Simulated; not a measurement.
# How long does r²SCAN take for Li2CdSiS4?

The system is a crystal of composition Li2CdSiS4. A run at the r²SCAN level (8 atoms, 6×6×6 k mesh) finished in 20 s, on 2 threads of an Arm Neoverse V2.

Cell: 8 atoms, space group I-42m, edges of 6.698 Å, angles of 131.7°, 131.7° and 70.6°, 20.49 Å³ per atom. Single points with forces, stress and bands on a path, run with an electronic-structure code. Settings: a 6×6×6 k mesh; no spin polarisation. Each run used 2 threads of an Arm Neoverse V2.

| Method | Basis | Gap (eV) | Pressure (GPa) | Largest force (eV/Å) | Wall time |
| --- | --- | --- | --- | --- | --- |
| PBE | PAW, 420 eV | 2.59 | 1.3 | 0.187 | 9.1 s |
| r²SCAN | PAW, 500 eV | 3.08 | 0.0 | 0.001 | 20 s |

No ratio is drawn from the two times, since the runs differ in settings.

Starting cell: 8 atoms, space group I-42m, edges of 6.670 Å, angles of 132°, 132° and 70.2°, 20.08 Å³ per atom. Relaxation of cell and atoms, run with an electronic-structure code. Settings: plane waves to 500 eV with PAW; a 6×6×6 k mesh; no spin polarisation. r²SCAN+rVV10 took 64 s on 4 threads of an Arm Neoverse V1. Result: relaxed volume 20.19 Å³/atom, gap 3.11 eV.

The r²SCAN run was launched with `dft run input.yaml --threads 2 --pin off --max-ram 3686MiB --backend cpu --events-out ev --progress --plain --runs-dir out`.

Times are wall-clock times, each measured once on a shared host, where other jobs can slow it. The program was a development build of December 2026, and later builds may differ in speed. Gaps are read on the k mesh, which can miss the band edges. Results belong to these settings; their convergence is not shown here.
